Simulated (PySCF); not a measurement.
# C6H4O2: results and run times by method

C6H4O2 (SMILES O=C1C=CC=CC1=O) has 12 atoms, and is taken here as neutral and with spin multiplicity 1. An NMR calculation at the PBE0/pcSseg-1 level (156 basis functions) needed 16 s in PySCF, on 1 thread of an Arm Neoverse V1. Every run below took under a minute.

Neighbour distances: C–O 1.21 Å, C–C 1.34 to 1.54 Å, C–H 1.08 Å. NMR calculations, run with PySCF 2.14.0 (with in-house routines). Settings: pcSseg-1 (156 functions); density fitting.
- HCTH407: 22 s on 1 thread of an Arm Neoverse V2; mean C shielding 35.3 ppm, mean H shielding 25.31 ppm, HOMO–LUMO gap 1.17 eV
- PBE0 (also field gradients and a triplet excitation): 16 s on 1 thread of an Arm Neoverse V1; mean C shielding 31.7 ppm, mean H shielding 25.08 ppm, HOMO–LUMO gap 3.59 eV

No ratio is drawn from the two times, since the runs differ in hardware and settings.

Times are wall-clock times, each measured once on a host shared with other jobs, which makes it rough. The results hold for the settings shown, and need not be converged.
